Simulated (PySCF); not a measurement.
# What OLYP and PBE0 cost for C7H6O

C7H6O (SMILES C#CC(=O)C(=C)C=C) has 14 atoms, and is taken here as neutral and with spin multiplicity 1. An NMR calculation at the PBE0/pcSseg-1 level (166 basis functions) finished in 53 s in PySCF, on 1 thread of an Intel Xeon at 2.5 GHz. Every run below took under a minute.

Neighbour distances: C–O 1.21 Å, C–C 1.20 to 1.49 Å, C–H 1.05 to 1.08 Å. NMR calculations, run with PySCF 2.14.0 (with in-house routines). Settings: density fitting.
- OLYP (STO-3G, 46 functions): 7.2 s on 1 thread of an Intel Xeon Platinum 8488C (Sapphire Rapids); mean C shielding 135.5 ppm, mean H shielding 27.68 ppm, HOMO–LUMO gap 2.80 eV
- PBE0 (pcSseg-1, 166 functions; also field gradients): 53 s on 1 thread of an Intel Xeon at 2.5 GHz; mean C shielding 55.1 ppm, mean H shielding 26.12 ppm, HOMO–LUMO gap 5.00 eV

No ratio is drawn from the two times, since the runs differ in hardware and settings.

Times are wall-clock times, each measured once on a host shared with other jobs, which makes it rough. Results belong to these settings; their convergence is not shown here.
